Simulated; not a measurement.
# The cost of calculations on CH2BF2

CH2BF2 has 6 atoms, and is taken here with a charge of +1 and with spin multiplicity 1. A run at the CCSD(T)/def2-TZVPP level (152 basis functions) finished in 23 s, on 2 threads of an Arm Neoverse V1.

Neighbour distances: C–F 1.23 Å, B–F 1.25 Å, C–H 1.09 Å. No bond of normal length joins CH2F and BF, which come within 2.93 Å. Single points, run with an electronic-structure code. Settings: def2-TZVPP (152 functions). Hardware for each run: 2 threads of an Arm Neoverse V1.
- PBE-D4: 2.4 s; energy −263.25350 hartree
- r²SCAN-D4: 4.4 s; energy −263.40330 hartree
- B3LYP-D4: 1.2 s; energy −263.54086 hartree
- PBE0-D4: 1.2 s; energy −263.25060 hartree, HOMO–LUMO gap 1.64 eV
- ωB97M-V: 4.8 s; energy −263.45556 hartree
- CCSD(T) (4 frozen orbitals): 23 s; energy −263.08277 hartree, correlation energy −0.75582 hartree

At the same numerical settings on the same kind of machine, r²SCAN-D4 took about 1.9 times as long as PBE-D4, ωB97M-V about 2.0 times and CCSD(T) about 9.8 times.

The CCSD(T) run was launched with `dft run in.yaml --threads 2 --pin off --events-out ev --progress --plain --max-ram 4352MiB`.

Times are wall-clock times, each measured once on a host shared with other jobs, which makes it rough. The times of the program are those of a development build of December 2026. Unless noted, its times include a search for a lower state from other starts. The results hold for the settings shown, and need not be converged.
